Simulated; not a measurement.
# Hf2H4O4I4 at 10 levels of theory: results, times and hardware

Hf2H4O4I4 has 14 atoms, and is taken here as neutral and with spin multiplicity 1. A run at the CCSD(T)/def2-SVP level (224 basis functions) finished in 10 s, on one NVIDIA H100 GPU and 4 threads of an AMD EPYC 7R13 (Zen 3).

Neighbour distances: Hf–Hf 3.94 Å, Hf–I 2.70 to 3.09 Å, Hf–O 1.91 to 2.18 Å, O–H 0.95 to 0.97 Å. Single points, computed with an electronic-structure code. Settings: core potential. Each run used one NVIDIA H100 GPU and 4 threads of an AMD EPYC 7R13 (Zen 3).

| Method | Basis | Energy (hartree) | Dipole (D) | Wall time | Notes |
| --- | --- | --- | --- | --- | --- |
| LDA | def2-TZVPP | −1586.91159 | 5.78 | 2.6 s | also forces |
| PBE-D4 | def2-TZVPP | −1590.61999 | 5.72 | 2.8 s | also forces |
| B97M-V | def2-TZVPP | −1590.78975 | 5.64 | 4.3 s | also forces |
| r²SCAN-D4 | def2-TZVPP | −1591.31102 | 5.85 | 3.3 s | also forces |
| B3LYP-D4 | def2-TZVPP | −1591.36847 | 5.77 | 3.1 s | also forces |
| PBE0-D4 | def2-TZVPP | −1590.65281 | 5.77 | 3.2 s | also forces |
| ωB97M-V | def2-TZVPP | −1590.62527 | 5.95 | 5.1 s | also forces |
| B2PLYP | def2-TZVPP | −1589.87391 | – | 4.1 s |  |
| MP2 | def2-TZVPP | −1587.77063 | – | 2.8 s |  |
| CCSD(T) | def2-SVP (224 functions) | −1585.45879 | – | 10 s |  |

No ratio to PBE-D4/def2-TZVPP is drawn for the higher levels, because of different settings or a GPU on a shared host.

Times are wall-clock times, each measured once on a shared host, where other jobs can slow it. Other jobs may have used the GPU too. The program was a development build of December 2026, and later builds may differ in speed. Unless noted, its times include a search for a lower state from other starts. The results hold for the settings shown, and need not be converged.
